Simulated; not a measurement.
# The cost of calculations on C2H12B2N2

C2H12B2N2 (SMILES C[BH-]1[NH2+][BH-](C)[NH2+]1) has 18 atoms, and is taken here as neutral and with spin multiplicity 1. A run at the CCSD(T)/def2-SVP level (144 basis functions) needed 17 s, on 4 threads of an Intel Xeon Platinum 8375C (Ice Lake). Every run below took under a minute.

Neighbour distances include: B–N 1.60 Å, B–C 1.59 Å, N–H 1.01 Å, C–H 1.09 to 1.10 Å. Single points, computed with an electronic-structure code. Each run used 4 threads of an Intel Xeon Platinum 8375C (Ice Lake).

| Method | Basis | Energy (hartree) | Correlation energy (hartree) | HOMO–LUMO gap (eV) | Dipole (D) | Wall time | Notes |
| --- | --- | --- | --- | --- | --- | --- | --- |
| LDA | def2-TZVPP (354 functions) | −240.58551 | – | 6.25 | – | 2.2 s |  |
| revPBE-D4 | def2-TZVPP (354 functions) | −242.81158 | – | 6.32 | – | 4.6 s |  |
| B97M-V | def2-TZVPP (354 functions) | −242.85702 | – | 6.85 | – | 12 s |  |
| r²SCAN-D4 | def2-TZVPP (354 functions) | −242.70414 | – | 7.29 | 0.29 | 9.0 s | also forces |
| CAM-B3LYP-D4 | def2-TZVPP (354 functions) | −242.72935 | – | 10.60 | – | 5.5 s |  |
| HSE06-D4 | def2-TZVPP (354 functions) | −242.54477 | – | 7.68 | – | 4.7 s |  |
| PBE0-D4 | def2-TZVPP (354 functions) | −242.56094 | – | 8.44 | – | 6.0 s |  |
| PBE-QIDH | def2-TZVPP (354 functions) | −242.52224 | – | – | – | 10 s | 6 frozen orbitals |
| MP2 | def2-TZVPP (354 functions) | −242.22140 | −1.03298 | – | – | 7.0 s | 6 frozen orbitals |
| RPA@PBE | def2-TZVPP (354 functions) | −242.86556 | −1.73220 | – | – | 16 s | 6 frozen orbitals |
| CCSD(T) | def2-SVP (144 functions) | −241.86578 | −0.94182 | – | – | 17 s | 6 frozen orbitals |

On like hardware and at like settings, PBE-QIDH/def2-TZVPP took about 4.6 times as long as LDA/def2-TZVPP, MP2/def2-TZVPP about 3.2 times and RPA@PBE/def2-TZVPP about 7.4 times. No ratio to LDA/def2-TZVPP is drawn for r²SCAN-D4/def2-TZVPP or CCSD(T)/def2-SVP, since the runs differ in settings.

The CCSD(T)/def2-SVP run was launched with `dft run in.yaml --threads 4 --pin off --events-out ev --progress --plain --max-ram 11315MiB`.

Each time is the wall time of a single run on a shared host, where other jobs can slow it. The program was a development build of December 2026, and later builds may differ in speed. Unless noted, its times include a search for a lower state from other starts. The results hold for the settings shown, and need not be converged.
